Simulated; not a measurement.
Cu4S2 at 9 levels of theory: results, times and hardware

Cu4S2 has 6 atoms, and is taken here as neutral and with spin multiplicity 1. A run at the CCSD(T)/def2-SVP level (160 basis functions) finished in 44 s, on 4 threads of an Arm Neoverse V2, building on an earlier run. Every run below took under a minute.

Neighbour distances: Cu–Cu 2.30 to 2.51 Å, Cu–S 2.15 to 2.32 Å. Single points, run with an electronic-structure code. Settings: no search from other starts. Each one ran with 4 threads of an Arm Neoverse V2.

Method      Basis                      Energy (hartree)  Correlation energy (hartree)  HOMO–LUMO gap (eV)  Dipole (D)  Wall time  Notes
PBE-D4      def2-TZVP (254 functions)  −7357.42169       –                             0.19                –           5.5 s      started from an earlier run
r²SCAN-D4   def2-TZVP (254 functions)  −7358.61260       –                             0.34                4.40        19 s       started from an earlier run; also forces
HF          STO-3G (90 functions)      −7267.85455       –                             4.81                –           6.5 s
LC-ωPBE     def2-TZVP (254 functions)  −7357.59286       –                             6.12                –           10 s       started from an earlier run
PBE0-D4     def2-TZVP (254 functions)  −7357.43914       –                             1.94                –           14 s       started from an earlier run
r²SCANh-D4  def2-TZVP (254 functions)  −7358.50925       –                             1.04                –           25 s       started from an earlier run
MP2         def2-TZVP (254 functions)  −7353.05406       −2.15010                      –                   –           14 s       46 frozen orbitals; started from an earlier run
RPA@PBE     def2-TZVP (254 functions)  −7353.42728       −2.77522                      –                   –           42 s       46 frozen orbitals; started from an earlier run
CCSD(T)     def2-SVP (160 functions)   −7351.23734       −1.51219                      –                   –           44 s       46 frozen orbitals; started from an earlier run

No ratio to PBE-D4/def2-TZVP is drawn for the higher levels, because of different settings or a start from an earlier run.

The CCSD(T)/def2-SVP run was launched with:
    dft run in.yaml --threads 4 --pin off --events-out ev --progress --plain --max-ram 4787MiB

Each time is the wall time of a single run on a host shared with other jobs, which makes it rough. The program was a development build of December 2026, and later builds may differ in speed. The results hold for the settings shown, and need not be converged.
